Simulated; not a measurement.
# What PBE and CCSD(T) cost for CH2BN

CH2BN has 5 atoms, and is taken here as neutral and with spin multiplicity 1. A run at the CCSD(T)/def2-TZVPP level (121 basis functions) finished in 4.7 s, on 2 threads of an Arm Neoverse V2. Every run below took under ten seconds.

Neighbour distances include: C–N 1.34 Å, B–N 1.37 Å, B–C 1.55 Å, N–H 1.02 Å. Single points, run with an electronic-structure code. Settings: def2-TZVPP (121 functions). Each run used 2 threads of an Arm Neoverse V2.
- PBE-D4: 0.75 s; energy −118.68630 hartree
- r²SCAN-D4: 1.6 s; energy −118.76836 hartree
- B3LYP-D4: 0.95 s; energy −118.85329 hartree
- PBE0-D4: 0.90 s; energy −118.69546 hartree, HOMO–LUMO gap 5.23 eV
- ωB97M-V: 3.1 s; energy −118.80262 hartree
- CCSD(T) (3 frozen orbitals): 4.7 s; energy −118.58047 hartree, correlation energy −0.46898 hartree

With matching settings and hardware, ωB97M-V took about 2.0 times as long as r²SCAN-D4, and CCSD(T) about 3.0 times. No ratio to r²SCAN-D4 is drawn for B3LYP-D4 or PBE0-D4, because of a very short run.

The CCSD(T) run was launched with `dft run in.yaml --threads 2 --pin off --events-out ev --progress --plain --max-ram 4352MiB`.

Times are wall-clock times, each measured once on a shared host, where other jobs can slow it. The program was a development build of December 2026, and later builds may differ in speed. Unless noted, its times include a search for a lower state from other starts. Results belong to these settings; their convergence is not shown here.
